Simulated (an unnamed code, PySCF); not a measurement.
Timings for C2H6GaN: PBE, CCSD(T) and more

C2H6GaN has 10 atoms, and is taken here as neutral and with spin multiplicity 1. A run at the CCSD(T)/def2-TZVPP level (225 basis functions) took 2.4 min in the unnamed code, on 4 threads of an AMD EPYC 7B13 (Zen 3), building on an earlier run.

Neighbour distances include: Ga–N 2.12 Å, C–N 1.16 Å, C–C 1.45 Å, Ga–H 1.57 Å. Single points, run with the unnamed code. Settings: no search from other starts. Hardware for each run: 4 threads of an AMD EPYC 7B13 (Zen 3).

Method     Basis                       Energy (hartree)  Correlation energy (hartree)  HOMO–LUMO gap (eV)  Dipole (D)  Wall time  Notes
BLYP-D4    def2-TZVP (177 functions)   −2059.47648       –                             4.46                –           1.0 s      started from an earlier run
PBE-D4     def2-TZVP (177 functions)   −2058.98144       –                             4.45                –           1.1 s      started from an earlier run
B97M-V     def2-TZVP (177 functions)   −2059.07814       –                             5.11                –           3.8 s      started from an earlier run
r²SCAN-D4  def2-TZVP (177 functions)   −2059.35667       –                             4.97                7.68        2.1 s      started from an earlier run; also forces
HF         STO-3G (39 functions)       −2032.89156       –                             12.70               –           0.15 s
B3LYP-D4   def2-TZVP (177 functions)   −2059.51806       –                             6.25                –           1.5 s      started from an earlier run
HSE06-D4   def2-TZVP (177 functions)   −2059.02211       –                             5.92                –           1.6 s      started from an earlier run
PBE0-D4    def2-TZVP (177 functions)   −2059.03111       –                             6.71                –           1.4 s      started from an earlier run
PBE-QIDH   STO-3G (39 functions)       −2049.09716       –                             –                   –           0.40 s     12 frozen orbitals; scalar-relativistic
MP2        def2-TZVP (177 functions)   −2057.70627       −0.75022                      –                   –           1.4 s      12 frozen orbitals; started from an earlier run
RPA@PBE    def2-TZVP (177 functions)   −2058.10708       −1.21452                      –                   –           2.2 s      12 frozen orbitals; started from an earlier run
CCSD(T)    def2-TZVPP (225 functions)  −2057.78496       −0.82750                      –                   –           2.4 min    12 frozen orbitals; started from an earlier run

No ratio to PBE-D4/def2-TZVP is drawn for the higher levels, because of different settings or a start from an earlier run.

Another geometry was used too. Neighbour distances include: Ga–N 2.14 Å, C–N 1.15 Å, C–C 1.44 Å, Ga–H 1.55 Å. Single point, run with PySCF 2.14.0. Settings: 6-31G* (86 functions), G₀W₀@r2SCAN. Result: HOMO–LUMO gap 11.34 eV.

The GW gap is that between quasiparticle levels.

The CCSD(T)/def2-TZVPP run was launched with:
    dft run in.yaml --threads 4 --pin off --events-out ev --progress --plain --max-ram 3916MiB

Each time is the wall time of a single run on a host shared with other jobs, which makes it rough. The unnamed code was a development build of December 2026, and later builds may differ in speed. The results hold for the settings shown, and need not be converged.
